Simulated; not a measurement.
# Timings for Cd27Te26: PBE, HSE06 and more

The system is a supercell of composition Cd27Te26. A run at the HSE06 level (53 atoms, 1×1×1 shifted k mesh) needed 78 s, on one NVIDIA H100 GPU and 2 threads of an AMD EPYC 7R13 (Zen 3). Every run below took under five minutes.

Cell: 53 atoms, edges of 13.908 Å, angles of 60°, 35.89 Å³ per atom. Single points with forces, run with an electronic-structure code. Settings: no spin polarisation. Each run used one NVIDIA H100 GPU and 2 threads of an AMD EPYC 7R13 (Zen 3).

| Method | Basis | k mesh | Gap (eV) | Largest force (eV/Å) | Wall time |
| --- | --- | --- | --- | --- | --- |
| PBE | PAW (an earlier set), 420 eV | 2×2×2 shifted | 1.10 | 0.155 | 6.7 s |
| r²SCAN | PAW (an earlier set), 500 eV | 1×1×1 shifted | 1.82 | 0.053 | 16 s |
| HSE06 | PAW (an earlier set), 420 eV | 1×1×1 shifted | – | 0.110 | 78 s |

No ratio to PBE is drawn for r²SCAN or HSE06, since the runs differ in settings. At one k point in this cell, the results of HSE06 may be off.

Each time is the wall time of a single run on a host shared with other jobs, which makes it rough. Other jobs may have used the GPU too. The program was a development build of December 2026, and later builds may differ in speed. Gaps lie between the cell's highest filled and lowest empty level on the k mesh. Results belong to these settings; their convergence is not shown here.
